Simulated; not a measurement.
# How long does CCSD(T) take for BGeSiH7S?

BGeSiH7S (SMILES B[SiH](S)[GeH3]) has 11 atoms, and is taken here as neutral and with spin multiplicity 1. A run at the CCSD(T)/def2-SVP level (117 basis functions) needed 31 s, on 2 threads of an AMD EPYC (Zen 3). Every run below took under a minute.

Neighbour distances include: Ge–Si 2.43 Å, Si–S 2.18 Å, B–Si 2.00 Å, Ge–H 1.54 to 1.55 Å. Single points, computed with an electronic-structure code. Hardware for each run: 2 threads of an AMD EPYC (Zen 3).
- MP2 (def2-TZVPP, 261 functions; 20 frozen orbitals): 20 s; energy −2791.28014 hartree, correlation energy −0.66403 hartree
- CCSD(T) (def2-SVP, 117 functions; 20 frozen orbitals): 31 s; energy −2790.70592 hartree, correlation energy −0.62450 hartree

No cost ratio is given, since the runs differ in settings.

Another geometry was used too. Neighbour distances include: Ge–Si 2.38 Å, Si–S 2.18 Å, B–Si 1.94 Å, Ge–H 1.50 to 1.51 Å. Single point, computed with an electronic-structure code. Settings: def2-SVP (117 functions); no search from other starts. r²SCAN-D4 took 5.4 s on 2 threads of an AMD EPYC (Zen 3). Result: energy −2793.14907 hartree, HOMO–LUMO gap 2.57 eV.

The CCSD(T)/def2-SVP run was launched with `dft run input.yaml --threads 2 --pin off --max-ram 5220MiB --events-out events.jsonl --progress --plain --runs-dir runs`.

Each time is the wall time of a single run on a host shared with other jobs, which makes it rough. The times of the program are those of a development build of December 2026. Unless noted, its times include a search for a lower state from other starts. Results belong to these settings; their convergence is not shown here.
